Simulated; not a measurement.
# What PBEsol and HSE06 cost for Sr7Ti8ZnO24

The system is a supercell of composition Sr7Ti8ZnO24. A relaxation of the atoms at the HSE06 level (40 atoms, 1×1×1 shifted k mesh) finished in 18 s, on one NVIDIA GB200 GPU and 8 threads of an Arm Neoverse V2. Every run below took under a minute.

Starting cell: 40 atoms, edges of 7.783 Å, angles of 90°, 11.79 Å³ per atom. Relaxation of the atoms, run with an electronic-structure code. Further output: populations and analysis of states. Settings: plane waves to 420 eV with PAW; a 1×1×1 shifted k mesh; no spin polarisation; symmetry off. HSE06 took 18 s on one NVIDIA GB200 GPU and 8 threads of an Arm Neoverse V2. Result: gap 4.56 eV.

Starting cell: 40 atoms, edges of 7.783 Å, angles of 90°, 11.79 Å³ per atom. Its atoms' positions may differ from those above. Relaxation of the atoms, computed with an electronic-structure code. Further output: populations. Settings: plane waves to 420 eV with PAW; a 1×1×1 shifted k mesh; no spin polarisation; symmetry off. PBEsol took 12 s on one NVIDIA GB200 GPU and 8 threads of an Arm Neoverse V2. Result: gap 2.91 eV.

The HSE06 run was launched with `dft run in.yaml --threads 8 --pin off --max-ram 118750MiB --runs-dir r --events-out ev --progress --plain --backend cuda --devices 0, --max-vram 170GiB`.

Each time is the wall time of a single run on a host shared with other jobs, which makes it rough. Other jobs may have used the GPU too. The times of the program are those of a development build of December 2026. Gaps lie between the cell's highest filled and lowest empty level on the k mesh. The 1×1×1 mesh is coarse, and a denser one would cost more. Results belong to these settings; their convergence is not shown here.
